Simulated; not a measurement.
# What PBE and CCSD(T) cost for C7Ge

C7Ge has 8 atoms, and is taken here with a charge of +1 and with spin multiplicity 2. A run at the CCSD(T)/def2-SVP level (130 basis functions) took 80 s, on 4 threads of an Arm Neoverse V2, building on an earlier run.

Neighbour distances: Ge–C 2.02 Å, C–C 1.28 to 1.48 Å. Single points, run with an electronic-structure code. Settings: unrestricted; no search from other starts. Hardware for each run: 4 threads of an Arm Neoverse V2.

| Method | Basis | Energy (hartree) | Correlation energy (hartree) | Wall time | Notes |
| --- | --- | --- | --- | --- | --- |
| BLYP-D4 | def2-TZVP (265 functions) | −2343.24561 | – | 6.0 s | started from an earlier run |
| PBE-D4 | def2-TZVP (265 functions) | −2342.59474 | – | 5.5 s | started from an earlier run |
| r²SCAN-D4 | def2-TZVP (265 functions) | −2343.05108 | – | 15 s | started from an earlier run |
| HF | 6-31G (90 functions) | −2339.40825 | – | 1.3 s |  |
| B3LYP-D4 | 6-31G (90 functions) | −2342.76531 | – | 2.2 s |  |
| PBE0-D4 | def2-TZVP (265 functions) | −2342.62216 | – | 14 s | started from an earlier run |
| ωB97M-V | def2-mTZVPP (169 functions) | −2342.98422 | – | 23 s |  |
| B2PLYP | def2-TZVP (265 functions) | −2342.62418 | – | 32 s | 16 frozen orbitals; started from an earlier run |
| MP2 | def2-TZVP (265 functions) | −2341.00509 | −1.08813 | 13 s | 16 frozen orbitals; started from an earlier run |
| RPA@PBE | def2-TZVP (265 functions) | −2341.68540 | −1.89291 | 11 s | 16 frozen orbitals; started from an earlier run |
| CCSD(T) | def2-SVP (130 functions) | −2340.45143 | −1.09370 | 80 s | 16 frozen orbitals; started from an earlier run |

With matching settings and hardware, B3LYP-D4/6-31G took about 1.7 times as long as HF/6-31G. No ratio to HF/6-31G is drawn for the other higher levels, since the runs differ in settings. ⟨S²⟩ of the unrestricted determinant reaches 2.51, against 0.75 for a pure spin state. The T1 diagnostic reaches 0.083, so coupled cluster is less dependable here than usual.

The CCSD(T)/def2-SVP run was launched with `dft run in.yaml --threads 4 --pin off --events-out ev --progress --plain --max-ram 4787MiB`.

Times are wall-clock times, each measured once on a shared host, where other jobs can slow it. The times of the program are those of a development build of December 2026. The results hold for the settings shown, and need not be converged.
